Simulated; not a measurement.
# Timings for C2H2AlBr: BLYP, CCSD(T) and more

C2H2AlBr (SMILES Br[C]1=[CH][AlH]1) has 6 atoms, and is taken here as neutral and with spin multiplicity 1. A run at the CCSD(T)/def2-TZVPP level (180 basis functions) finished in 69 s, on 2 threads of an Arm Neoverse V2. Every run below took under five minutes.

Neighbour distances include: C–Br 1.89 Å, Al–C 1.86 to 1.87 Å, C–C 1.36 Å, Al–H 1.57 Å. Single points, computed with an electronic-structure code. Hardware for each run: 2 threads of an Arm Neoverse V2.

| Method | Basis | Energy (hartree) | Correlation energy (hartree) | HOMO–LUMO gap (eV) | Dipole (D) | Wall time | Notes |
| --- | --- | --- | --- | --- | --- | --- | --- |
| BLYP-D4 | def2-TZVPP (180 functions) | −2893.97131 | – | 3.92 | – | 2.6 s |  |
| revPBE-D4 | def2-TZVPP (180 functions) | −2893.68148 | – | 4.00 | – | 2.6 s |  |
| B97M-V | def2-TZVPP (180 functions) | −2893.44629 | – | 4.44 | – | 11 s |  |
| r²SCAN-D4 | def2-TZVPP (180 functions) | −2893.87160 | – | 4.56 | 2.74 | 6.5 s | also forces |
| HSE06-D4 | def2-TZVPP (180 functions) | −2893.44840 | – | 5.08 | – | 4.1 s |  |
| PBE0-D4 | def2-TZVPP (180 functions) | −2893.45429 | – | 5.84 | – | 3.8 s |  |
| r²SCAN0-D4 | def2-TZVPP (180 functions) | −2893.85380 | – | 6.22 | – | 7.0 s |  |
| B2PLYP | def2-TZVPP (180 functions) | −2893.38975 | – | – | – | 7.0 s | 16 frozen orbitals |
| MP2 | def2-QZVPP (333 functions) | −2892.24745 | −0.99870 | – | – | 20 s | 16 frozen orbitals |
| RPA@PBE | def2-TZVPP (180 functions) | −2892.17923 | −1.04026 | – | – | 6.0 s | 16 frozen orbitals |
| CCSD(T) | def2-TZVPP (180 functions) | −2891.89643 | −0.70712 | – | – | 69 s | 16 frozen orbitals |

With matching settings and hardware, B2PLYP/def2-TZVPP took about 2.7 times as long as BLYP-D4/def2-TZVPP, RPA@PBE/def2-TZVPP about 2.3 times and CCSD(T)/def2-TZVPP about 27 times. No ratio to BLYP-D4/def2-TZVPP is drawn for r²SCAN-D4/def2-TZVPP or MP2/def2-QZVPP, since the runs differ in settings.

The CCSD(T)/def2-TZVPP run was launched with `dft run in.yaml --threads 2 --pin off --events-out ev --progress --plain --max-ram 4352MiB`.

Each time is the wall time of a single run on a shared host, where other jobs can slow it. The program was a development build of December 2026, and later builds may differ in speed. Unless noted, its times include a search for a lower state from other starts. The results hold for the settings shown, and need not be converged.
